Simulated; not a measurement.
The cost of calculations on C3H10O3Ti

C3H10O3Ti has 17 atoms, and is taken here as neutral and with spin multiplicity 1. A run at the ωB97M-V/def2-TZVPP level (390 basis functions) finished in 14 s, on 8 threads of an AMD EPYC 9R14 (Zen 4). Every run below took under a minute.

Neighbour distances at the start include: Ti–O 1.73 Å, Ti–C 2.87 to 2.88 Å, C–O 1.39 Å, Ti–H 1.61 Å. Geometry optimisation, run with an electronic-structure code. Settings: def2-SVP (165 functions); no search from other starts. PBE0-D4 took 50 s on 4 threads of an Arm Neoverse V1. Result: energy −1194.64502 hartree, HOMO–LUMO gap 6.99 eV, dipole 2.88 D.

Another geometry was used too. Neighbour distances include: Ti–O 1.73 Å, Ti–C 2.86 to 2.88 Å, C–O 1.39 Å, Ti–H 1.61 Å. Single point with forces, computed with an electronic-structure code. Settings: def2-TZVPP (390 functions). ωB97M-V took 14 s on 8 threads of an AMD EPYC 9R14 (Zen 4). Result: energy −1195.51780 hartree, dipole 2.46 D.

The ωB97M-V/def2-TZVPP run was launched with:
    dft run input.yaml --threads 8 --pin off --max-ram 18432MiB --backend cpu --events-out ev --progress --plain --runs-dir out

Times are wall-clock times, each measured once on a shared host, where other jobs can slow it. The times of the program are those of a development build of December 2026. Unless noted, its times include a search for a lower state from other starts. The results hold for the settings shown, and need not be converged.
